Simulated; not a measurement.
# C4H6BrCl at 2 levels of theory: results, times and hardware

C4H6BrCl (SMILES ClC1CCC1Br) has 12 atoms, and is taken here as neutral and with spin multiplicity 3, which need not be its ground state. A run at the PBE0/def2-SVPD level (196 basis functions) took 58 s, on 2 threads of an Arm Neoverse V2.

Neighbour distances: C–Br 1.95 Å, C–Cl 1.79 Å, C–C 1.53 to 1.55 Å, C–H 1.10 Å. Single point, run with an electronic-structure code. Settings: def2-SVPD (196 functions); unrestricted. PBE0 took 58 s on 2 threads of an Arm Neoverse V2. Result: energy −3188.98718 hartree.

Another geometry was used too. Neighbour distances: C–Br 1.95 Å, C–Cl 1.78 Å, C–C 1.53 to 1.54 Å, C–H 1.09 Å. Single point, computed with an electronic-structure code. Settings: def2-SVP (136 functions); unrestricted; no search from other starts. r²SCAN-D4 took 96 s on 2 threads of an Arm Neoverse V2. Result: energy −3189.46673 hartree.

The PBE0/def2-SVPD run was launched with `dft run input.yaml --threads 2 --pin off --max-ram 5220MiB --events-out events.jsonl --progress --plain --runs-dir runs`.

Times are wall-clock times, each measured once on a shared host, where other jobs can slow it. The program was a development build of December 2026, and later builds may differ in speed. Unless noted, its times include a search for a lower state from other starts. The results hold for the settings shown, and need not be converged.
